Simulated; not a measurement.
# Timings for Mg16HO16: LDA, HSE06 and more

The system is a supercell of composition Mg16HO16 with a charge of +1 per cell. A run at the HSE06 level (33 atoms, 1×1×1 shifted k mesh) needed 16 s, on 8 threads of an Arm Neoverse V2. Every run below took under a minute.

Cell: 33 atoms, edges of 7.369 Å, angles of 109.5°, 9.33 Å³ per atom. Single points with forces, computed with an electronic-structure code. Settings: a 1×1×1 shifted k mesh; no spin polarisation. Hardware for each run: 8 threads of an Arm Neoverse V2.

| Method | Basis | Gap (eV) | Largest force (eV/Å) | Wall time |
| --- | --- | --- | --- | --- |
| LDA | PAW (an earlier set), 420 eV | 6.23 | 0.293 | 1.6 s |
| PBEsol | PAW (an earlier set), 420 eV | 6.25 | 0.235 | 1.7 s |
| r²SCAN | PAW (an earlier set), 500 eV | 7.13 | 0.507 | 3.0 s |
| HSE06 | PAW (an earlier set), 420 eV | 8.18 | 0.679 | 16 s |

At the same numerical settings on the same kind of machine, HSE06 took about 9.6 times as long as LDA. No ratio to LDA is drawn for r²SCAN, since the runs differ in settings. From LDA to HSE06 the gap goes from 6.23 to 8.18 eV.

The HSE06 run was launched with `dft run input.yaml --threads 8 --pin off --max-ram 19783MiB --backend cpu --events-out ev --progress --plain --runs-dir out`.

Each time is the wall time of a single run on a shared host, where other jobs can slow it. The program was a development build of December 2026, and later builds may differ in speed. Gaps lie between the cell's highest filled and lowest empty level on the k mesh. The 1×1×1 mesh is coarse, and a denser one would cost more. Results belong to these settings; their convergence is not shown here.
